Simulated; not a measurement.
# The cost of calculations on LiNbO3

LiNbO3 has 5 atoms, and is taken here as neutral and with spin multiplicity 1. A run at the CCSD(T)/def2-TZVPP level (168 basis functions) finished in 58 s, on 4 threads of an Arm Neoverse V2, building on an earlier run. Every run below took under a minute.

Neighbour distances: Nb–O 1.73 to 2.10 Å, Li–Nb 3.55 Å, O–O 1.53 Å, Li–O 1.77 Å. Single points, computed with an electronic-structure code. Settings: no search from other starts; core potential; started from an earlier run. Hardware for each run: 4 threads of an Arm Neoverse V2.
- BLYP-D4 (def2-TZVP, 147 functions): 1.4 s; energy −290.24384 hartree
- PBE-D4 (def2-TZVP, 147 functions; also forces): 1.6 s; energy −290.04700 hartree, dipole 8.48 D
- r²SCAN-D4 (def2-TZVP, 147 functions): 2.9 s; energy −290.17974 hartree, HOMO–LUMO gap 0.41 eV
- PBE0-D4 (def2-TZVP, 147 functions): 3.1 s; energy −289.98707 hartree, HOMO–LUMO gap 2.15 eV
- r²SCAN0-D4 (def2-TZVP, 147 functions): 5.5 s; energy −290.08054 hartree, HOMO–LUMO gap 2.43 eV
- CCSD(T) (def2-TZVPP, 168 functions; 3 frozen orbitals): 58 s; energy −289.70820 hartree, correlation energy −1.21404 hartree

No ratio to PBE-D4/def2-TZVP is drawn for the higher levels, since the runs differ in settings.

The CCSD(T)/def2-TZVPP run was launched with `dft run in.yaml --threads 4 --pin off --events-out ev --progress --plain --max-ram 3916MiB`.

Each time is the wall time of a single run on a host shared with other jobs, which makes it rough. The times of the program are those of a development build of December 2026. Results belong to these settings; their convergence is not shown here.
